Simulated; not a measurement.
# How long does CCSD(T) take for CH5FO4W?

CH5FO4W (SMILES C[O][W](=[O])([OH])([OH])[F]) has 12 atoms, and is taken here as neutral and with spin multiplicity 1. A run at the CCSD(T)/def2-TZVPP level (312 basis functions) finished in 28 s, on one NVIDIA H100 GPU and 2 threads of an AMD EPYC 7R13 (Zen 3).

Neighbour distances include: W–F 1.91 Å, W–O 1.69 to 1.91 Å, C–O 1.40 Å, O–H 0.96 Å. Single points, run with an electronic-structure code. Settings: core potential. Each one ran with one NVIDIA H100 GPU and 2 threads of an AMD EPYC 7R13 (Zen 3).

| Method | Basis | Energy (hartree) | Correlation energy (hartree) | HOMO–LUMO gap (eV) | Dipole (D) | Wall time | Notes |
| --- | --- | --- | --- | --- | --- | --- | --- |
| PBE-D4 | def2-TZVPP (312 functions) | −508.99500 | – | 4.03 | 3.13 | 5.5 s | also forces |
| r²SCAN-D4 | def2-TZVPP (312 functions) | −509.23463 | – | 4.45 | 3.18 | 7.5 s | also forces |
| B3LYP-D4 | def2-TZVPP (312 functions) | −509.42848 | – | 5.88 | 3.19 | 9.5 s | also forces |
| PBE0-D4 | def2-TZVPP (312 functions) | −508.91486 | – | 6.37 | – | 6.0 s |  |
| ωB97X-V | def2-TZVPP (312 functions) | −509.19476 | – | 10.99 | – | 12 s |  |
| B2PLYP | def2-TZVPP (312 functions) | −508.99828 | – | – | – | 8.0 s | 6 frozen orbitals |
| MP2 | def2-QZVPP (573 functions) | −508.53577 | −2.07120 | – | – | 8.5 s | 6 frozen orbitals |
| CCSD(T) | def2-TZVPP (312 functions) | −508.38725 | −1.94418 | – | – | 28 s | 6 frozen orbitals |

No ratio to PBE-D4/def2-TZVPP is drawn for the higher levels, because of different settings or a GPU on a shared host.

Neighbour distances include: W–F 1.91 Å, W–O 1.69 to 1.91 Å, C–O 1.40 Å, O–H 0.96 Å. Single points, computed with an electronic-structure code. Settings: def2-TZVPP (312 functions); core potential. Hardware for each run: 4 threads of an AMD EPYC 9R45 (Zen 5).

| Method | Energy (hartree) | Correlation energy (hartree) | HOMO–LUMO gap (eV) | Wall time | Notes |
| --- | --- | --- | --- | --- | --- |
| LDA | −506.16185 | – | 4.19 | 0.90 s |  |
| RPA@PBE | −509.11379 | −2.79375 | – | 5.5 s | 6 frozen orbitals |

No ratio is drawn from the two times, because of a very short run.

The CCSD(T)/def2-TZVPP run was launched with `dft run in.yaml --threads 2 --pin off --events-out ev --progress --plain --max-ram 22528MiB --backend cuda --devices 0, --max-vram 18GiB`.

Each time is the wall time of a single run on a host shared with other jobs, which makes it rough. Other jobs may have used the GPU too. The times of the program are those of a development build of December 2026. Unless noted, its times include a search for a lower state from other starts. The results hold for the settings shown, and need not be converged.
